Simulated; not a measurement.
# BeAlH2I at 2 levels of theory: results, times and hardware

BeAlH2I has 5 atoms, and is taken here as neutral and with spin multiplicity 1. A run at the CCSD(T)/def2-TZVPP level (139 basis functions) finished in 18 s, on 2 threads of an Intel Xeon at 2.7 GHz.

Neighbour distances: Al–I 2.88 Å, Be–I 2.38 Å, Al–H 1.87 Å, Be–H 1.33 to 1.43 Å. Single points, run with an electronic-structure code. Settings: core potential. Each run used 2 threads of an Intel Xeon at 2.7 GHz.
- PBE0 (def2-TZVPD, 142 functions; also forces): 3.3 s; energy −555.99512 hartree, HOMO–LUMO gap 4.48 eV, dipole 2.39 D
- CCSD(T) (def2-TZVPP, 139 functions; 9 frozen orbitals): 18 s; energy −555.08591 hartree, correlation energy −0.66184 hartree

No ratio is drawn from the two times, since the runs differ in settings.

The CCSD(T)/def2-TZVPP run was launched with `dft run input.yaml --threads 2 --pin off --max-ram 4350MiB --events-out events.jsonl --progress --plain --runs-dir runs`.

Each time is the wall time of a single run on a host shared with other jobs, which makes it rough. The times of the program are those of a development build of December 2026. Unless noted, its times include a search for a lower state from other starts. Results belong to these settings; their convergence is not shown here.
